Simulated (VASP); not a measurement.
# K2BeF4: results and run times by method

The system is a periodic cell of composition K2BeF4. A run at the r²SCAN level (28 atoms, 3×2×4 k mesh) finished in 4.0 min in VASP, on one NVIDIA H100 GPU and 4 MPI ranks on an AMD EPYC 7R13 (Zen 3).

Cell: 28 atoms, space group Pna2_1, edges of 7.401, 10.053 and 5.782 Å, angles of 90°, 15.36 Å³ per atom. Single points with forces, stress and field gradients, run with VASP 6.6.1. Settings: a 3×2×4 k mesh; no spin polarisation.
- PBE (plane waves to 520 eV with PAW (Be, F, K_sv)): 3.9 min on one NVIDIA H100 GPU and 1 MPI rank on an AMD EPYC 7R13 (Zen 3); gap 6.86 eV, pressure 0.3 GPa, largest force 0.150 eV/Å
- r²SCAN (plane waves to 580 eV with PAW (Be, F, K_sv)): 4.0 min on one NVIDIA H100 GPU and 4 MPI ranks on an AMD EPYC 7R13 (Zen 3); gap 7.69 eV, pressure −2.4 GPa, largest force 0.174 eV/Å

No ratio is drawn from the two times, since the runs differ in hardware and settings. The time of r²SCAN includes a first step with PBE, which took 1.9 min. A busy host probably lengthened the runs of PBE and r²SCAN.

Each step of the r²SCAN run was launched with `mpirun -np 4 vasp_std > vasp.out`.

Each time is the wall time of a single run on a shared host, where other jobs can slow it. Other jobs may have used the GPU too. Gaps are read on the k mesh, which can miss the band edges. The results hold for the settings shown, and need not be converged.
